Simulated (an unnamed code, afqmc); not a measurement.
# The cost of calculations on GeN2

GeN2 has 3 atoms, and is taken here as neutral and with spin multiplicity 3, which need not be its ground state. A run at the CCSDT(Q)/cc-pVDZ level (55 basis functions) took 55 s in the unnamed code, on 1 thread of an Arm Neoverse V1.

Neighbour distances: Ge–N 1.72 Å. Single points, run with the unnamed code. Settings: cc-pVDZ (55 functions). Each one ran with 1 thread of an Arm Neoverse V1.

| Method | Energy (hartree) | Correlation energy (hartree) | Wall time | Notes |
| --- | --- | --- | --- | --- |
| PBE | −2185.84638 | – | 5.5 s | unrestricted |
| r²SCAN | −2186.20739 | – | 4.2 s | unrestricted |
| HF | −2184.06421 | – | 3.2 s | unrestricted |
| B3LYP | −2186.30900 | – | 2.7 s | unrestricted |
| PBE0 | −2185.87443 | – | 2.7 s | unrestricted |
| ωB97M-V | −2186.10546 | – | 16 s | unrestricted |
| PBE-QIDH | −2185.42611 | – | 11 s | 16 frozen orbitals; unrestricted |
| MP2 | −2184.39580 | −0.38905 | 4.8 s | 11 frozen orbitals; restricted open-shell |
| RPA@PBE | −2184.59306 | −0.64340 | 8.5 s | 16 frozen orbitals; unrestricted |
| CCSD(T) | −2184.44530 | −0.38109 | 12 s | 16 frozen orbitals; unrestricted |
| CCSDT(Q) | −2184.45371 | −0.38949 | 55 s | 16 frozen orbitals; unrestricted |

No ratio to PBE is drawn for the higher levels, because of different settings or searches for a lower state. ⟨S²⟩ of the unrestricted determinant reaches 3.08, against 2.00 for a pure spin state. CCSDT(Q) lies 8.41 millihartree below CCSD(T). The T1 diagnostic reaches 0.090, so coupled cluster is less dependable here than usual.

The geometry is the same as above. Single point, computed with afqmc (an in-house AFQMC program). Settings: cc-pVDZ (55 functions); unrestricted; 14 correlated electrons; integrals made beforehand. AFQMC/HF (phaseless, with the HF trial state; statistical error 3.86 millihartree) result: energy −2184.44479 hartree.

The CCSDT(Q) run was launched with `dft run in.yaml --threads 1 --pin off --events-out ev --progress --plain --max-ram 2393MiB`.

Times are wall-clock times, each measured once on a host shared with other jobs, which makes it rough. The unnamed code was a development build of December 2026, and later builds may differ in speed. Unless noted, its times include a search for a lower state from other starts. Results belong to these settings; their convergence is not shown here.
